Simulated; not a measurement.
# How long does r²SCAN take for CHAlNaSi?

CHAlNaSi (SMILES [Na-]1[C+]2[AlH][Si+]12) has 5 atoms, and is taken here with a charge of +1 and with spin multiplicity 1. A run at the r²SCAN-D4/def2-SVP level (70 basis functions) took 4.2 s, on 1 thread of an AMD EPYC (Zen 3). Every run below took under ten seconds.

Neighbour distances include: Al–Si 2.63 Å, Na–Si 3.32 Å, Si–C 1.78 Å, Al–C 1.89 Å. Single points, computed with an electronic-structure code. Hardware for each run: 1 thread of an AMD EPYC (Zen 3).
- r²SCAN-D4 (def2-SVP, 70 functions; no search from other starts): 4.2 s; energy −732.27046 hartree
- HF (STO-3G, 33 functions): 0.65 s; energy −722.22684 hartree

No ratio is drawn from the two times, since the runs differ in settings.

The r²SCAN-D4/def2-SVP run was launched with `dft run input.yaml --threads 1 --pin off --max-ram 2610MiB --events-out events.jsonl --progress --plain --runs-dir runs`.

Times are wall-clock times, each measured once on a shared host, where other jobs can slow it. The program was a development build of December 2026, and later builds may differ in speed. Unless noted, its times include a search for a lower state from other starts. Results belong to these settings; their convergence is not shown here.
